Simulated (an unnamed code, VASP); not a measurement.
# NbSnSb3: results and run times by method

The system is a crystal of composition NbSnSb3. A relaxation of cell and atoms at the r²SCAN+rVV10 level (10 atoms, 6×6×6 k mesh) took 2.3 min in the unnamed code, on 4 threads of an Arm Neoverse V1.

Starting cell: 10 atoms, space group P6_3/mmc, edges of 7.971, 7.971 and 5.009 Å, angles of 90°, 90° and 120°, 27.56 Å³ per atom. Relaxation of cell and atoms, run with the unnamed code. Settings: plane waves to 500 eV with PAW; a 6×6×6 k mesh; no spin polarisation. r²SCAN+rVV10 took 2.3 min on 4 threads of an Arm Neoverse V1. Result: relaxed volume 28.61 Å³/atom, no gap.

The cell is the same as at the start above. Single point with forces and stress, computed with VASP 6.6.1. Settings: plane waves to 500 eV with PAW (Nb_sv, Sb, Sn_d); a 6×6×6 k mesh; no spin polarisation; PBEsol. Result: no gap, pressure 0.0 GPa, largest force 0.033 eV/Å.

The r²SCAN+rVV10 run was launched with `dft run input.yaml --threads 4 --pin off --max-ram 4608MiB --backend cpu --events-out ev --progress --plain --runs-dir out`.

Each time is the wall time of a single run on a host shared with other jobs, which makes it rough. The times of the unnamed code are those of a development build of December 2026. The results hold for the settings shown, and need not be converged.
